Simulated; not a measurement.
# Cs8BPb7Br24 at 2 levels of theory: results, times and hardware

The system is a supercell of composition Cs8BPb7Br24. A run at the HSE06 level (40 atoms, 1×1×1 shifted k mesh) needed 58 s, on one NVIDIA H100 GPU and 4 threads of an AMD EPYC 7R13 (Zen 3). Every run below took under five minutes.

Cell: 40 atoms, edges of 11.763 Å, angles of 90°, 40.69 Å³ per atom. Single points with forces, populations and analysis of states, computed with an electronic-structure code. Settings: a 1×1×1 shifted k mesh; spin-polarised; symmetry off.

| Method | Basis | Gap (eV) | Largest force (eV/Å) | Net moment (μB) | Wall time | Hardware |
| --- | --- | --- | --- | --- | --- | --- |
| r²SCAN | PAW, 500 eV | 1.69 | 0.193 | 1.00 | 3.2 min | 4 threads, AMD EPYC 7R13 (Zen 3) |
| HSE06 | PAW, 420 eV | – | 0.076 | – | 58 s | 1 × NVIDIA H100 + 4 threads, AMD EPYC 7R13 (Zen 3) |

No cost ratio is given, since the runs differ in hardware and settings. At one k point in this cell, the results of HSE06 may be off.

The HSE06 run was launched with `dft run in.yaml --threads 4 --pin off --max-ram 61750MiB --runs-dir r --events-out ev --progress --plain --backend cuda --devices 0, --max-vram 37GiB`.

Each time is the wall time of a single run on a shared host, where other jobs can slow it. Other jobs may have used the GPU too. The times of the program are those of a development build of December 2026. With spin, its times can include a search for a lower state. Gaps lie between the cell's highest filled and lowest empty level on the k mesh. The results hold for the settings shown, and need not be converged.
